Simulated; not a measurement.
# How long does CCSD(T) take for MgHBr?

MgHBr has 3 atoms, and is taken here with a charge of +1 and with spin multiplicity 2. A run at the CCSD(T)/def2-QZVPP level (182 basis functions) needed 4.1 s, on one NVIDIA H100 GPU and 2 threads of an AMD EPYC 7R13 (Zen 3). Every run below took under ten minutes.

Neighbour distances: Mg–Br 2.34 Å, Mg–H 1.69 Å. Single points, computed with an electronic-structure code. Settings: unrestricted.

| Method | Basis | Energy (hartree) | Correlation energy (hartree) | Wall time | Hardware | Notes |
| --- | --- | --- | --- | --- | --- | --- |
| PBE-D4 | def2-TZVPP (94 functions) | −2774.00771 | – | 54 s | 2 threads, AMD EPYC 7R13 (Zen 3) |  |
| r²SCAN-D4 | def2-TZVPP (94 functions) | −2774.47603 | – | 57 s | 2 threads, AMD EPYC 7R13 (Zen 3) |  |
| B3LYP-D4 | def2-TZVPP (94 functions) | −2774.56777 | – | 56 s | 2 threads, AMD EPYC 7R13 (Zen 3) |  |
| PBE0-D4 | def2-TZVPP (94 functions) | −2774.10713 | – | 28 s | 2 threads, AMD EPYC 7R13 (Zen 3) |  |
| ωB97M-V | def2-TZVPP (94 functions) | −2774.34163 | – | 5.1 min | 2 threads, AMD EPYC 7R13 (Zen 3) |  |
| B2PLYP | def2-TZVPP (94 functions) | −2774.05759 | – | 60 s | 2 threads, AMD EPYC 7R13 (Zen 3) | 10 frozen orbitals |
| CCSD(T) | def2-TZVPP (94 functions) | −2772.78998 | −0.47152 | 10 s | 2 threads, AMD EPYC 7R13 (Zen 3) | 10 frozen orbitals |
| CCSD(T) | def2-QZVPP (182 functions) | −2773.18744 | −0.80993 | 4.1 s | 1 × NVIDIA H100 + 2 threads, AMD EPYC 7R13 (Zen 3) | 10 frozen orbitals |

No ratio to PBE-D4/def2-TZVPP is drawn for the higher levels, because of different hardware or settings or searches for a lower state.

The CCSD(T)/def2-QZVPP run was launched with `dft run in.yaml --threads 2 --pin off --events-out ev --progress --plain --max-ram 20480MiB --backend cuda --devices 0, --max-vram 18GiB`.

Times are wall-clock times, each measured once on a host shared with other jobs, which makes it rough. Other jobs may have used the GPU too. The times of the program are those of a development build of December 2026. Unless noted, its times include a search for a lower state from other starts. The results hold for the settings shown, and need not be converged.
